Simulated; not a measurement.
# C3H5ClNa at 2 levels of theory: results, times and hardware

C3H5ClNa (SMILES C[CH][CH]1[Na]<-[Cl]1) has 10 atoms, and is taken here as neutral and with spin multiplicity 2. A run at the r²SCAN-D4/def2-SVP level (100 basis functions) finished in 8.4 s, on 2 threads of an Intel Xeon at 2.5 GHz (Skylake/Cascade Lake).

Neighbour distances include: Na–Cl 2.78 Å, C–Cl 1.76 Å, Na–C 2.62 Å, C–C 1.37 to 1.48 Å. Single points, run with an electronic-structure code. Settings: unrestricted. Each one ran with 2 threads of an Intel Xeon at 2.5 GHz (Skylake/Cascade Lake).

| Method | Basis | Energy (hartree) | Wall time | Notes |
| --- | --- | --- | --- | --- |
| r²SCAN-D4 | def2-SVP (100 functions) | −739.35155 | 8.4 s | no search from other starts |
| HF | STO-3G (38 functions) | −729.45296 | 0.74 s |  |

No ratio is drawn from the two times, since the runs differ in settings.

The r²SCAN-D4/def2-SVP run was launched with `dft run input.yaml --threads 2 --pin off --max-ram 4350MiB --events-out events.jsonl --progress --plain --runs-dir runs`.

Each time is the wall time of a single run on a shared host, where other jobs can slow it. The times of the program are those of a development build of December 2026. Unless noted, its times include a search for a lower state from other starts. Results belong to these settings; their convergence is not shown here.
